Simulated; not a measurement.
Timings for C6H14AlCl: PBE, CCSD(T) and more

C6H14AlCl has 22 atoms, and is taken here with a charge of +1 and with spin multiplicity 2. A run at the CCSD(T)/def2-TZVPP level (466 basis functions) needed 5.4 min, on one NVIDIA H100 GPU and 4 threads of an AMD EPYC 7R13 (Zen 3). Every run below took under ten minutes.

Neighbour distances: Al–Cl 2.12 Å, Al–C 1.96 Å, C–C 1.53 Å, C–H 1.09 to 1.10 Å. Single points, run with an electronic-structure code. Settings: unrestricted. Hardware for each run: one NVIDIA H100 GPU and 4 threads of an AMD EPYC 7R13 (Zen 3).

Method     Basis                       Energy (hartree)  Correlation energy (hartree)  Wall time  Notes
PBE-D4     def2-TZVPP (466 functions)  −938.92854        –                             14 s
r²SCAN-D4  def2-TZVPP (466 functions)  −939.37577        –                             17 s
B3LYP-D4   def2-TZVPP (466 functions)  −939.64959        –                             8.0 s
PBE0-D4    def2-TZVPP (466 functions)  −939.02370        –                             17 s
ωB97M-V    def2-TZVPP (466 functions)  −939.37948        –                             11 s
B2PLYP     def2-TZVPP (466 functions)  −939.08525        –                             10 s       16 frozen orbitals
MP2        def2-QZVPP (902 functions)  −938.07229        −1.38599                      23 s       16 frozen orbitals
CCSD(T)    def2-TZVPP (466 functions)  −938.10482        −1.44948                      5.4 min    16 frozen orbitals

No ratio to PBE-D4/def2-TZVPP is drawn for the higher levels, because of different settings or searches for a lower state.

The CCSD(T)/def2-TZVPP run was launched with:
    dft run in.yaml --threads 4 --pin off --events-out ev --progress --plain --max-ram 66560MiB --backend cuda --devices 0, --max-vram 37GiB

Each time is the wall time of a single run on a host shared with other jobs, which makes it rough. Other jobs may have used the GPU too. The program was a development build of December 2026, and later builds may differ in speed. Unless noted, its times include a search for a lower state from other starts. The results hold for the settings shown, and need not be converged.
